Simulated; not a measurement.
# CdAl30P32: results and run times by method

The system is a supercell of composition CdAl30P32 with a charge of −1 per cell. A run at the HSE06 level (63 atoms, 1×1×1 shifted k mesh) took 23 s, on one NVIDIA GB200 GPU and 8 threads of an Arm Neoverse V2. Every run below took under five minutes.

Cell: 63 atoms, edges of 10.940 Å, angles of 90°, 20.78 Å³ per atom. Single point with forces, populations and analysis of states, run with an electronic-structure code. Settings: plane waves to 420 eV with PAW; a 1×1×1 shifted k mesh; spin-polarised; symmetry off; total moment held. HSE06 took 23 s on one NVIDIA GB200 GPU and 8 threads of an Arm Neoverse V2. Result: largest force 0.439 eV/Å.

At one k point in this cell, the results of HSE06 may be off.

Starting cell: 63 atoms, edges of 10.940 Å, angles of 90°, 20.78 Å³ per atom. Its atoms' positions may differ from those above. Relaxation of the atoms, run with an electronic-structure code. Further output: populations. Settings: plane waves to 420 eV with PAW; a 1×1×1 shifted k mesh; spin-polarised; symmetry off. PBEsol took 76 s on 7 threads of an Arm Neoverse V2. Result: gap 0.06 eV, net moment 2.89 μB.

The HSE06 run was launched with `dft run in.yaml --threads 8 --pin off --max-ram 118750MiB --runs-dir r --events-out ev --progress --plain --backend cuda --devices 0, --max-vram 170GiB`.

Each time is the wall time of a single run on a host shared with other jobs, which makes it rough. Other jobs may have used the GPU too. The times of the program are those of a development build of December 2026. With spin, its times can include a search for a lower state. Gaps lie between the cell's highest filled and lowest empty level on the k mesh. Some runs may not have reached the lowest state. Results belong to these settings; their convergence is not shown here.
